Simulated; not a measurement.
# What PBE and CCSD(T) cost for Pb3Te2

Pb3Te2 has 5 atoms, and is taken here with a charge of +1 and with spin multiplicity 2. A run at the CCSD(T)/def2-SVP level (130 basis functions) needed 2.9 min, on 4 threads of an Arm Neoverse V2, building on an earlier run. Every run below took under five minutes.

Neighbour distances: Pb–Pb 3.46 to 3.47 Å, Pb–Te 2.96 to 3.05 Å. Single points, computed with an electronic-structure code. Settings: unrestricted; no search from other starts; core potential; started from an earlier run.

| Method | Basis | Energy (hartree) | Correlation energy (hartree) | Wall time | Hardware | Notes |
| --- | --- | --- | --- | --- | --- | --- |
| LDA | def2-TZVP (250 functions) | −1113.17894 | – | 3.9 s | 4 threads, Arm Neoverse V2 |  |
| PBE-D4 | def2-TZVP (250 functions) | −1114.80951 | – | 8.0 s | 4 threads, Arm Neoverse V2 |  |
| r²SCAN-D4 | def2-TZVP (250 functions) | −1115.18423 | – | 19 s | 4 threads, Arm Neoverse V2 |  |
| HSE06-D4 | def2-TZVP (250 functions) | −1114.73361 | – | 50 s | 4 threads, AMD EPYC |  |
| PBE0-D4 | def2-TZVP (250 functions) | −1114.73699 | – | 72 s | 4 threads, AMD EPYC |  |
| r²SCAN0-D4 | def2-TZVP (250 functions) | −1114.94676 | – | 37 s | 4 threads, Arm Neoverse V2 |  |
| MP2 | def2-TZVP (250 functions) | −1111.64079 | −2.11368 | 21 s | 4 threads, Arm Neoverse V2 | 20 frozen orbitals |
| RPA@PBE | def2-TZVP (250 functions) | −1112.03180 | −2.58763 | 27 s | 4 threads, Arm Neoverse V2 | 20 frozen orbitals |
| CCSD(T) | def2-SVP (130 functions) | −1110.04538 | −0.55383 | 2.9 min | 4 threads, Arm Neoverse V2 | 20 frozen orbitals |

No ratio to PBE-D4/def2-TZVP is drawn for the higher levels, because of different hardware or settings or a start from an earlier run.

The CCSD(T)/def2-SVP run was launched with `dft run in.yaml --threads 4 --pin off --events-out ev --progress --plain --max-ram 4787MiB`.

Times are wall-clock times, each measured once on a host shared with other jobs, which makes it rough. The program was a development build of December 2026, and later builds may differ in speed. The results hold for the settings shown, and need not be converged.
